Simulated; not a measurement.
# Timings for SrSi17N24: PBEsol and HSE06

The system is a supercell of composition SrSi17N24 with a charge of +1 per cell. A run at the HSE06 level (42 atoms, 1×1×1 shifted k mesh) finished in 99 s, on 7 threads of an Arm Neoverse V2. Every run below took under five minutes.

Starting cell: 42 atoms, edges of 7.625, 7.625 and 8.731 Å, angles of 90°, 90° and 120°, 10.47 Å³ per atom. Relaxation of the atoms, run with an electronic-structure code. Further output: populations. Settings: plane waves to 420 eV with PAW; a 1×1×1 shifted k mesh; spin-polarised; symmetry off. PBEsol took 96 s on 7 threads of an Arm Neoverse V2. Result: gap 0.16 eV, net moment 1.00 μB.

Cell: 42 atoms, edges of 7.625, 7.625 and 8.731 Å, angles of 90°, 90° and 120°, 10.47 Å³ per atom. Its atoms' positions may differ from those above. Single point with forces, populations and analysis of states, computed with an electronic-structure code. Settings: plane waves to 420 eV with PAW; a 1×1×1 shifted k mesh; spin-polarised; symmetry off. HSE06 took 99 s on 7 threads of an Arm Neoverse V2. Result: gap 1.03 eV, largest force 1.302 eV/Å, net moment 1.00 μB.

At one k point in this cell, the results of HSE06 may be off. The forces show that the atoms are well away from equilibrium.

The HSE06 run was launched with `dft run in.yaml --threads 7 --pin off --max-ram 13300MiB --runs-dir r --events-out ev --progress --plain`.

Times are wall-clock times, each measured once on a host shared with other jobs, which makes it rough. The times of the program are those of a development build of December 2026. With spin, its times can include a search for a lower state. Gaps lie between the cell's highest filled and lowest empty level on the k mesh. The 1×1×1 mesh is coarse, and a denser one would cost more. Some runs may not have reached the lowest state. The results hold for the settings shown, and need not be converged.
